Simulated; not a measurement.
# Ga3P2N at 4 levels of theory: results, times and hardware

The system is a crystal of composition Ga3P2N. A run at the HSE06 level (6 atoms, 6×6×6 k mesh) needed 3.6 min, on 4 threads of an Arm Neoverse V2. Every run below took under five minutes.

Cell: 6 atoms, space group I-4m2, edges of 8.053 Å, angles of 153.8°, 153.8° and 37.4°, 16.93 Å³ per atom. Single points with forces and stress, computed with an electronic-structure code. Settings: no spin polarisation.
- PBE (plane waves to 420 eV with PAW; 10×10×10 mesh; also bands on a path and fields on a grid): 14 s on 4 threads of an Arm Neoverse V2; gap 0.29 eV, pressure 3.3 GPa, largest force 0.022 eV/Å
- r²SCAN (plane waves to 500 eV with PAW; 6×6×6 mesh): 8.7 s on 4 threads of an Arm Neoverse V1; gap 0.61 eV, pressure 0.0 GPa, largest force 0.004 eV/Å
- HSE06 (plane waves to 420 eV with PAW; 6×6×6 mesh; also bands on a path): 3.6 min on 4 threads of an Arm Neoverse V2; gap 1.06 eV, pressure 0.5 GPa, largest force 0.097 eV/Å
- PBE0 (plane waves to 420 eV with PAW; 6×6×6 mesh; also bands on a path): 3.8 min on 4 threads of an Arm Neoverse V2; gap 1.70 eV, pressure 0.3 GPa, largest force 0.079 eV/Å

No ratio to PBE is drawn for r²SCAN, HSE06 or PBE0, since the runs differ in hardware or settings.

Starting cell: 6 atoms, space group I-4m2, edges of 8.150 Å, angles of 153.9°, 153.9° and 37.3°, 17.48 Å³ per atom. Relaxation of cell and atoms, computed with an electronic-structure code. Settings: plane waves to 500 eV with PAW; an 8×8×8 k mesh; no spin polarisation. r²SCAN took 44 s on 4 threads of an Arm Neoverse V2. Result: relaxed volume 16.93 Å³/atom, gap 0.61 eV.

The HSE06 run was launched with `dft run input.yaml --threads 4 --pin off --max-ram 6451MiB --backend cpu --events-out ev --progress --plain --runs-dir out`.

Each time is the wall time of a single run on a host shared with other jobs, which makes it rough. The times of the program are those of a development build of December 2026. Gaps are read on the k mesh, which can miss the band edges. Results belong to these settings; their convergence is not shown here.
